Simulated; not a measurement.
# What HF and r²SCAN cost for C4H5NSSe

C4H5NSSe (SMILES Cc1[se]ncc1S) has 12 atoms, and is taken here as neutral and with spin multiplicity 1. A run at the r²SCAN-D4/def2-SVP level (145 basis functions) took 2.7 s, on 4 threads of an Arm Neoverse V1.

Neighbour distances include: N–Se 1.78 Å, C–Se 1.87 Å, C–S 1.76 Å, C–N 1.30 Å. Single points, computed with an electronic-structure code. Hardware for each run: 4 threads of an Arm Neoverse V1.

| Method | Basis | Energy (hartree) | Wall time | Notes |
| --- | --- | --- | --- | --- |
| r²SCAN-D4 | def2-SVP (145 functions) | −3009.18735 | 2.7 s | no search from other starts |
| HF | STO-3G (57 functions) | −2972.97280 | 0.34 s |  |

No cost ratio is given, since the runs differ in settings.

The r²SCAN-D4/def2-SVP run was launched with `dft run input.yaml --threads 4 --pin off --max-ram 7830MiB --events-out events.jsonl --progress --plain --runs-dir runs`.

Each time is the wall time of a single run on a host shared with other jobs, which makes it rough. The times of the program are those of a development build of December 2026. Unless noted, its times include a search for a lower state from other starts. Results belong to these settings; their convergence is not shown here.
